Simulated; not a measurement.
# The cost of calculations on CH7ClSiSn

CH7ClSiSn (SMILES [SiH3][SnH2][CH2]Cl) has 11 atoms, and is taken here as neutral and with spin multiplicity 1. A run at the CCSD(T)/def2-TZVPP level (263 basis functions) took 3.8 min, on 4 threads of an Arm Neoverse V2. Every run below took under five minutes.

Neighbour distances include: Sn–Si 2.56 Å, Sn–C 2.17 Å, C–Cl 1.78 Å, Sn–H 1.71 Å. Single points, run with an electronic-structure code. Settings: core potential. Hardware for each run: 4 threads of an Arm Neoverse V2.

| Method | Basis | Energy (hartree) | Correlation energy (hartree) | HOMO–LUMO gap (eV) | Dipole (D) | Wall time | Notes |
| --- | --- | --- | --- | --- | --- | --- | --- |
| PBE-D4 | def2-TZVPP (263 functions) | −1005.92416 | – | 5.23 | 1.34 | 2.7 s | also forces |
| r²SCAN-D4 | def2-TZVPP (263 functions) | −1006.32155 | – | 5.76 | 1.45 | 5.5 s | also forces |
| PBE0-D4 | def2-TZVPP (263 functions) | −1006.01149 | – | 7.22 | – | 3.7 s |  |
| ωB97M-V | def2-TZVPP (263 functions) | −1006.19141 | – | 10.84 | 1.47 | 14 s | also forces |
| ωB97X-V | def2-TZVPP (263 functions) | −1006.18366 | – | 11.33 | – | 9.5 s |  |
| B2PLYP | def2-TZVPP (263 functions) | −1005.81695 | – | – | – | 6.0 s | 15 frozen orbitals |
| MP2 | def2-QZVPP (489 functions) | −1004.85004 | −1.08446 | – | – | 22 s | 15 frozen orbitals |
| CCSD(T) | def2-TZVPP (263 functions) | −1004.65648 | −0.91626 | – | – | 3.8 min | 15 frozen orbitals |

On like hardware and at like settings, r²SCAN-D4/def2-TZVPP took about 2.0 times as long as PBE-D4/def2-TZVPP, and ωB97M-V/def2-TZVPP about 5.0 times. No ratio to PBE-D4/def2-TZVPP is drawn for the other higher levels, since the runs differ in settings.

The CCSD(T)/def2-TZVPP run was launched with `dft run in.yaml --threads 4 --pin off --events-out ev --progress --plain --max-ram 10444MiB`.

Times are wall-clock times, each measured once on a shared host, where other jobs can slow it. The program was a development build of December 2026, and later builds may differ in speed. Unless noted, its times include a search for a lower state from other starts. Results belong to these settings; their convergence is not shown here.
